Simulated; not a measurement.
# C2H6Cl4N2Sn2 at 11 levels of theory: results, times and hardware

C2H6Cl4N2Sn2 has 16 atoms, and is taken here as neutral and with spin multiplicity 1. A run at the CCSD(T)/def2-SVP level (210 basis functions) needed 11 s, on one NVIDIA H100 GPU and 2 threads of an AMD EPYC 7R13 (Zen 3), building on an earlier run. Every run below took under a minute.

Neighbour distances include: Sn–Sn 3.02 Å, Sn–Cl 2.34 to 2.35 Å, Sn–N 2.04 Å, C–N 1.45 Å. Single points, run with an electronic-structure code.

| Method | Basis | Energy (hartree) | Correlation energy (hartree) | HOMO–LUMO gap (eV) | Dipole (D) | Wall time | Hardware | Notes |
| --- | --- | --- | --- | --- | --- | --- | --- | --- |
| LDA | def2-TZVP (408 functions) | −2450.81472 | – | 1.69 | – | 4.4 s | 1 × NVIDIA H100 + 2 threads, AMD EPYC 7R13 (Zen 3) | no search from other starts; density fitting; core potential; started from an earlier run |
| PBE-D4 | def2-TZVP (408 functions) | −2458.08035 | – | 1.84 | 0.02 | 6.5 s | 1 × NVIDIA H100 + 2 threads, AMD EPYC 7R13 (Zen 3) | no search from other starts; density fitting; core potential; started from an earlier run; also forces |
| r²SCAN-D4 | def2-TZVP (408 functions) | −2458.99254 | – | 2.24 | – | 6.0 s | 1 × NVIDIA H100 + 2 threads, AMD EPYC 7R13 (Zen 3) | no search from other starts; density fitting; core potential; started from an earlier run |
| HF | STO-3G (116 functions) | −13931.09597 | – | 12.83 | – | 3.6 s | 2 threads, AMD EPYC 7R13 (Zen 3) | no search from other starts |
| BHLYP-D4 | def2-TZVP (408 functions) | −2458.81732 | – | 6.24 | – | 6.5 s | 1 × NVIDIA H100 + 2 threads, AMD EPYC 7R13 (Zen 3) | no search from other starts; density fitting; core potential; started from an earlier run |
| PBE0-D4 | def2-TZVP (408 functions) | −2458.25281 | – | 4.02 | 0.10 | 4.9 s | 1 × NVIDIA H100 + 2 threads, AMD EPYC 7R13 (Zen 3) | no search from other starts; density fitting; core potential; started from an earlier run; also forces |
| r²SCANh-D4 | def2-TZVP (408 functions) | −2458.95208 | – | 3.05 | – | 4.9 s | 1 × NVIDIA H100 + 2 threads, AMD EPYC 7R13 (Zen 3) | no search from other starts; density fitting; core potential; started from an earlier run |
| PBE0-DH | def2-SVP (210 functions) | −2457.05725 | – | – | – | 43 s | 2 threads, AMD EPYC 7R13 (Zen 3) | 32 frozen orbitals; core potential; also forces |
| MP2 | def2-TZVP (408 functions) | −2455.25164 | −2.11742 | – | – | 9.5 s | 1 × NVIDIA H100 + 2 threads, AMD EPYC 7R13 (Zen 3) | 32 frozen orbitals; no search from other starts; core potential; started from an earlier run |
| RPA@PBE | def2-TZVP (408 functions) | −2456.25189 | −3.26461 | – | – | 11 s | 1 × NVIDIA H100 + 2 threads, AMD EPYC 7R13 (Zen 3) | 32 frozen orbitals; no search from other starts; core potential; started from an earlier run |
| CCSD(T) | def2-SVP (210 functions) | −2453.74789 | −1.48268 | – | – | 11 s | 1 × NVIDIA H100 + 2 threads, AMD EPYC 7R13 (Zen 3) | 32 frozen orbitals; no search from other starts; core potential; started from an earlier run |

No ratio to PBE-D4/def2-TZVP is drawn for the higher levels, because of different hardware or settings or a start from an earlier run.

The CCSD(T)/def2-SVP run was launched with `dft run in.yaml --threads 2 --pin off --events-out ev --progress --plain --max-ram 32768MiB --backend cuda --devices 0, --max-vram 18GiB`.

Times are wall-clock times, each measured once on a host shared with other jobs, which makes it rough. Other jobs may have used the GPU too. The program was a development build of December 2026, and later builds may differ in speed. Unless noted, its times include a search for a lower state from other starts. Results belong to these settings; their convergence is not shown here.
